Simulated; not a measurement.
# BGe2HOCl: results and run times by method

BGe2HOCl has 6 atoms, and is taken here with a charge of +1 and with spin multiplicity 1. A run at the r²SCAN-D4/def2-SVP level (115 basis functions) took 2.7 s, on 2 threads of an Arm Neoverse V2. Every run below took under ten seconds.

Neighbour distances include: Ge–Cl 2.08 Å, Ge–O 1.97 Å, B–Ge 2.47 Å, B–O 1.21 Å. Single points, run with an electronic-structure code. Hardware for each run: 2 threads of an Arm Neoverse V2.

| Method | Basis | Energy (hartree) | HOMO–LUMO gap (eV) | Wall time | Notes |
| --- | --- | --- | --- | --- | --- |
| r²SCAN-D4 | def2-SVP (115 functions) | −4713.81861 | 2.60 | 2.7 s | no search from other starts |
| HF | STO-3G (56 functions) | −4656.76155 | – | 0.36 s |  |

No ratio is drawn from the two times, since the runs differ in settings.

The r²SCAN-D4/def2-SVP run was launched with `dft run input.yaml --threads 2 --pin off --max-ram 4350MiB --events-out events.jsonl --progress --plain --runs-dir runs`.

Times are wall-clock times, each measured once on a shared host, where other jobs can slow it. The program was a development build of December 2026, and later builds may differ in speed. Unless noted, its times include a search for a lower state from other starts. The results hold for the settings shown, and need not be converged.
